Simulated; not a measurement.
# Timings for Si3H4: PBE, CCSD(T) and more

Si3H4 has 7 atoms, and is taken here as neutral and with spin multiplicity 1. A run at the CCSD(T)/def2-TZVPP level (182 basis functions) needed 27 s, on 2 threads of an Arm Neoverse V1. Every run below took under a minute.

Neighbour distances: Si–Si 2.18 to 2.23 Å, Si–H 1.48 to 1.77 Å. Single points, computed with an electronic-structure code. Settings: def2-TZVPP (182 functions). Each run used 2 threads of an Arm Neoverse V1.

| Method | Energy (hartree) | Correlation energy (hartree) | HOMO–LUMO gap (eV) | Wall time | Notes |
| --- | --- | --- | --- | --- | --- |
| PBE-D4 | −870.37548 | – | – | 2.4 s |  |
| r²SCAN-D4 | −870.73268 | – | – | 5.5 s |  |
| B3LYP-D4 | −870.88507 | – | – | 3.1 s |  |
| PBE0-D4 | −870.45250 | – | 4.26 | 3.3 s |  |
| ωB97M-V | −870.73656 | – | – | 11 s |  |
| CCSD(T) | −869.46426 | −0.42707 | – | 27 s | 15 frozen orbitals |

On like hardware and at like settings, r²SCAN-D4 took about 2.3 times as long as PBE-D4, ωB97M-V about 4.6 times and CCSD(T) about 11 times.

The CCSD(T) run was launched with `dft run in.yaml --threads 2 --pin off --events-out ev --progress --plain --max-ram 4352MiB`.

Times are wall-clock times, each measured once on a host shared with other jobs, which makes it rough. The program was a development build of December 2026, and later builds may differ in speed. Unless noted, its times include a search for a lower state from other starts. Results belong to these settings; their convergence is not shown here.
